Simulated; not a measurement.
# Timings for C3H7GaSi: LDA, CCSD(T) and more

C3H7GaSi (SMILES C=[C]1C[SiH2][GaH]1) has 12 atoms, and is taken here as neutral and with spin multiplicity 1. A run at the CCSD(T)/def2-TZVPP level (281 basis functions) finished in 4.9 min, on 4 threads of an Arm Neoverse V2. Every run below took under ten minutes.

Neighbour distances include: Ga–Si 2.41 Å, Ga–C 1.99 Å, Si–C 1.92 Å, C–C 1.33 to 1.52 Å. Single points, computed with an electronic-structure code. Hardware for each run: 4 threads of an Arm Neoverse V2.

| Method | Basis | Energy (hartree) | Correlation energy (hartree) | HOMO–LUMO gap (eV) | Dipole (D) | Wall time | Notes |
| --- | --- | --- | --- | --- | --- | --- | --- |
| LDA | def2-TZVPP (281 functions) | −2327.56565 | – | 2.76 | – | 1.8 s |  |
| BLYP-D4 | def2-TZVPP (281 functions) | −2332.89666 | – | 2.84 | – | 2.7 s |  |
| B97M-V | def2-TZVPP (281 functions) | −2332.43443 | – | 3.19 | – | 14 s |  |
| r²SCAN-D4 | def2-TZVPP (281 functions) | −2332.76148 | – | 3.26 | 0.45 | 7.0 s | also forces |
| CAM-B3LYP-D4 | def2-TZVPP (281 functions) | −2332.92879 | – | 6.86 | – | 5.5 s |  |
| HSE06-D4 | def2-TZVPP (281 functions) | −2332.34297 | – | 3.92 | – | 4.8 s |  |
| PBE0-D4 | def2-TZVPP (281 functions) | −2332.35796 | – | 4.68 | – | 4.6 s |  |
| PBE-QIDH | def2-TZVPP (281 functions) | −2331.90469 | – | – | – | 8.5 s | 17 frozen orbitals |
| MP2 | def2-QZVPP (540 functions) | −2331.03016 | −1.12776 | – | – | 37 s | 17 frozen orbitals |
| RPA@PBE | def2-TZVPP (281 functions) | −2331.17832 | −1.40550 | – | – | 7.5 s | 17 frozen orbitals |
| CCSD(T) | def2-TZVPP (281 functions) | −2330.77049 | −0.92184 | – | – | 4.9 min | 17 frozen orbitals |

At the same numerical settings on the same kind of machine, PBE-QIDH/def2-TZVPP took about 4.7 times as long as LDA/def2-TZVPP, RPA@PBE/def2-TZVPP about 4.2 times and CCSD(T)/def2-TZVPP about 160 times. No ratio to LDA/def2-TZVPP is drawn for r²SCAN-D4/def2-TZVPP or MP2/def2-QZVPP, since the runs differ in settings.

The CCSD(T)/def2-TZVPP run was launched with `dft run in.yaml --threads 4 --pin off --events-out ev --progress --plain --max-ram 10444MiB`.

Each time is the wall time of a single run on a host shared with other jobs, which makes it rough. The times of the program are those of a development build of December 2026. Unless noted, its times include a search for a lower state from other starts. Results belong to these settings; their convergence is not shown here.
